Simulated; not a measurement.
# What PBE and MP2 cost for Ta2Te4

Ta2Te4 has 6 atoms, and is taken here as neutral and with spin multiplicity 3, which need not be its ground state. A run at the MP2/def2-TZVP level (280 basis functions) took 85 s, on 4 threads of an Arm Neoverse V1, building on an earlier run.

Neighbour distances: Ta–Ta 2.35 Å, Ta–Te 2.77 to 2.90 Å, Te–Te 2.83 Å. Single points, run with an electronic-structure code. Settings: def2-TZVP (280 functions); unrestricted; no search from other starts; core potential; started from an earlier run. Each one ran with 4 threads of an Arm Neoverse V1.

| Method | Energy (hartree) | Correlation energy (hartree) | Wall time | Notes |
| --- | --- | --- | --- | --- |
| PBE-D4 | −1186.41113 | – | 18 s |  |
| r²SCAN-D4 | −1186.81883 | – | 46 s |  |
| HF | −1180.89577 | – | 69 s |  |
| PBE0-D4 | −1186.36654 | – | 41 s |  |
| B2PLYP | −1185.39995 | – | 86 s | 16 frozen orbitals |
| MP2 | −1183.50890 | −2.61313 | 85 s | 16 frozen orbitals |

No ratio to PBE-D4 is drawn for the higher levels, because of a start from an earlier run. ⟨S²⟩ of the unrestricted determinant reaches 2.37, against 2.00 for a pure spin state.

The MP2 run was launched with `dft run in.yaml --threads 4 --pin off --events-out ev --progress --plain --max-ram 4787MiB`.

Each time is the wall time of a single run on a host shared with other jobs, which makes it rough. The program was a development build of December 2026, and later builds may differ in speed. The results hold for the settings shown, and need not be converged.
